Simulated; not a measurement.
# C4H16N4Nb at 4 levels of theory: results, times and hardware

C4H16N4Nb has 25 atoms, and is taken here with a charge of +1 and with spin multiplicity 1. A run at the PBE0-D4/def2-TZVP level (384 basis functions) took 12 s, on 4 threads of an Arm Neoverse V2. Every run below took under five minutes.

Neighbour distances: Nb–N 2.00 Å, C–N 1.45 Å, N–H 1.02 Å, C–H 1.10 to 1.11 Å. Single points, run with an electronic-structure code. Settings: def2-TZVP (384 functions); no search from other starts; core potential. Each one ran with 4 threads of an Arm Neoverse V2.
- PBE-D4 (started from an earlier run): 6.5 s; energy −437.62100 hartree, HOMO–LUMO gap 1.47 eV
- BHLYP-D4 (started from an earlier run): 12 s; energy −437.71782 hartree, HOMO–LUMO gap 5.96 eV
- PBE0-D4: 12 s; energy −437.60480 hartree, HOMO–LUMO gap 3.67 eV

No ratio to PBE-D4 is drawn for BHLYP-D4 or PBE0-D4, because of different settings or a start from an earlier run.

The starting geometry is the same as above. Geometry optimisation, run with an electronic-structure code. Settings: def2-SVP (223 functions); no search from other starts; core potential. r²SCAN-D4 took 1.7 min on 4 threads of an Arm Neoverse V2. Result: energy −437.46879 hartree, HOMO–LUMO gap 3.82 eV.

The PBE0-D4/def2-TZVP run was launched with `dft run in.yaml --threads 4 --pin off --events-out ev --progress --plain --max-ram 6963MiB`.

Times are wall-clock times, each measured once on a host shared with other jobs, which makes it rough. The program was a development build of December 2026, and later builds may differ in speed. The results hold for the settings shown, and need not be converged.
